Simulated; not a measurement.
# The cost of calculations on CH6F2Ge2

CH6F2Ge2 has 11 atoms, and is taken here as neutral and with spin multiplicity 1. A run at the r²SCAN-D4/def2-SVP level (136 basis functions) finished in 7.5 s, on 2 threads of an AMD EPYC (Zen 3). Every run below took under ten seconds.

Neighbour distances: Ge–F 1.82 to 2.18 Å, Ge–C 2.02 Å, C–H 1.09 Å. No bond of normal length joins CH3F2Ge2, H, H and H, which come within 0.80 Å. Single points, computed with an electronic-structure code. Each run used 2 threads of an AMD EPYC (Zen 3).

| Method | Basis | Energy (hartree) | Wall time | Notes |
| --- | --- | --- | --- | --- |
| r²SCAN-D4 | def2-SVP (136 functions) | −4394.58748 | 7.5 s | no search from other starts |
| HF | STO-3G (57 functions) | −4340.32478 | 1.8 s |  |

No ratio is drawn from the two times, since the runs differ in settings.

The r²SCAN-D4/def2-SVP run was launched with `dft run input.yaml --threads 2 --pin off --max-ram 4350MiB --events-out events.jsonl --progress --plain --runs-dir runs`.

Times are wall-clock times, each measured once on a shared host, where other jobs can slow it. The program was a development build of December 2026, and later builds may differ in speed. Unless noted, its times include a search for a lower state from other starts. Results belong to these settings; their convergence is not shown here.
